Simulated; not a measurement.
# Sr8Hf8HO24: results and run times by method

The system is a supercell of composition Sr8Hf8HO24 with a charge of +1 per cell. A run at the HSE06 level (41 atoms, 1×1×1 shifted k mesh) finished in 8.6 s, on one NVIDIA GB200 GPU and 8 threads of an Arm Neoverse V2. Every run below took under ten seconds.

Cell: 41 atoms, edges of 8.211 Å, angles of 90°, 13.50 Å³ per atom. Single point with forces, populations and analysis of states, computed with an electronic-structure code. Settings: plane waves to 420 eV with PAW; a 1×1×1 shifted k mesh; no spin polarisation; symmetry off. HSE06 took 8.6 s on one NVIDIA GB200 GPU and 8 threads of an Arm Neoverse V2. Result: gap 6.42 eV, largest force 0.834 eV/Å.

The forces show that the atoms are well away from equilibrium.

Starting cell: 41 atoms, edges of 8.211 Å, angles of 90°, 13.50 Å³ per atom. Its atoms' positions may differ from those above. Relaxation of the atoms, run with an electronic-structure code. Further output: populations. Settings: plane waves to 420 eV with PAW; a 1×1×1 shifted k mesh; no spin polarisation; symmetry off. PBEsol took 9.0 s on one NVIDIA GB200 GPU and 8 threads of an Arm Neoverse V2. Result: gap 4.69 eV.

The HSE06 run was launched with `dft run in.yaml --threads 8 --pin off --max-ram 118750MiB --runs-dir r --events-out ev --progress --plain --backend cuda --devices 0, --max-vram 170GiB`.

Each time is the wall time of a single run on a host shared with other jobs, which makes it rough. Other jobs may have used the GPU too. The times of the program are those of a development build of December 2026. Gaps lie between the cell's highest filled and lowest empty level on the k mesh. The 1×1×1 mesh is coarse, and a denser one would cost more. The results hold for the settings shown, and need not be converged.
